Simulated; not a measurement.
# Si2NH9OCl2: results and run times by method

Si2NH9OCl2 has 15 atoms, and is taken here as neutral and with spin multiplicity 1. A run at the CCSD(T)/def2-TZVPP level (356 basis functions) needed 23 s, on one NVIDIA H100 GPU and 5 threads of an AMD EPYC 7R13 (Zen 3). Every run below took under a minute.

Neighbour distances include: Si–Cl 2.04 to 2.05 Å, Si–N 1.71 Å, Si–H 1.47 to 1.49 Å, O–H 0.96 to 0.97 Å. No bond of normal length joins SiNH3Cl2, SiH4 and H2O, which come within 2.04 Å. The geometry need not be a minimum. Single points, run with an electronic-structure code.

| Method | Basis | Energy (hartree) | Correlation energy (hartree) | HOMO–LUMO gap (eV) | Wall time | Hardware | Notes |
| --- | --- | --- | --- | --- | --- | --- | --- |
| BLYP-D4 | def2-TZVPP (356 functions) | −1634.97834 | – | – | 18 s | 1 × NVIDIA H100 + 5 threads, AMD EPYC 7R13 (Zen 3) |  |
| PBE-D4 | def2-TZVPP (356 functions) | −1634.18419 | – | – | 15 s | 1 × NVIDIA H100 + 5 threads, AMD EPYC 7R13 (Zen 3) |  |
| B97M-V | def2-TZVPP (356 functions) | −1634.59560 | – | – | 16 s | 1 × NVIDIA H100 + 5 threads, AMD EPYC 7R13 (Zen 3) |  |
| r²SCAN-D4 | def2-TZVPP (356 functions) | −1634.83265 | – | – | 15 s | 1 × NVIDIA H100 + 5 threads, AMD EPYC 7R13 (Zen 3) |  |
| HF | STO-3G (55 functions) | −1613.25412 | – | – | 0.60 s | 5 threads, AMD EPYC 7R13 (Zen 3) |  |
| B3LYP-D4 | def2-TZVPP (356 functions) | −1635.11656 | – | – | 14 s | 1 × NVIDIA H100 + 5 threads, AMD EPYC 7R13 (Zen 3) |  |
| PBE0-D4 | def2-TZVPP (356 functions) | −1634.32572 | – | 8.69 | 30 s | 1 × NVIDIA H100 + 5 threads, AMD EPYC 7R13 (Zen 3) |  |
| ωB97M-V | def2-TZVPP (356 functions) | −1634.86393 | – | – | 11 s | 1 × NVIDIA H100 + 5 threads, AMD EPYC 7R13 (Zen 3) |  |
| PBE-QIDH | def2-TZVPP (356 functions) | −1633.96859 | – | – | 9.0 s | 1 × NVIDIA H100 + 5 threads, AMD EPYC 7R13 (Zen 3) | 22 frozen orbitals |
| MP2 | def2-QZVPP (664 functions) | −1632.93432 | −1.22287 | – | 18 s | 1 × NVIDIA H100 + 5 threads, AMD EPYC 7R13 (Zen 3) | 22 frozen orbitals |
| RPA@PBE | def2-TZVPP (356 functions) | −1633.47927 | −1.89821 | – | 12 s | 1 × NVIDIA H100 + 5 threads, AMD EPYC 7R13 (Zen 3) | 22 frozen orbitals |
| CCSD(T) | def2-TZVPP (356 functions) | −1632.91125 | −1.25021 | – | 23 s | 1 × NVIDIA H100 + 5 threads, AMD EPYC 7R13 (Zen 3) | 22 frozen orbitals |

No ratio to PBE-D4/def2-TZVPP is drawn for the higher levels, because of different settings or a GPU on a shared host. A busy host probably lengthened several of these runs.

The CCSD(T)/def2-TZVPP run was launched with `dft run in.yaml --threads 5 --pin off --events-out ev --progress --plain --max-ram 66560MiB --backend cuda --devices 0, --max-vram 37GiB`.

Times are wall-clock times, each measured once on a shared host, where other jobs can slow it. Other jobs may have used the GPU too. The times of the program are those of a development build of December 2026. Unless noted, its times include a search for a lower state from other starts. Results belong to these settings; their convergence is not shown here.
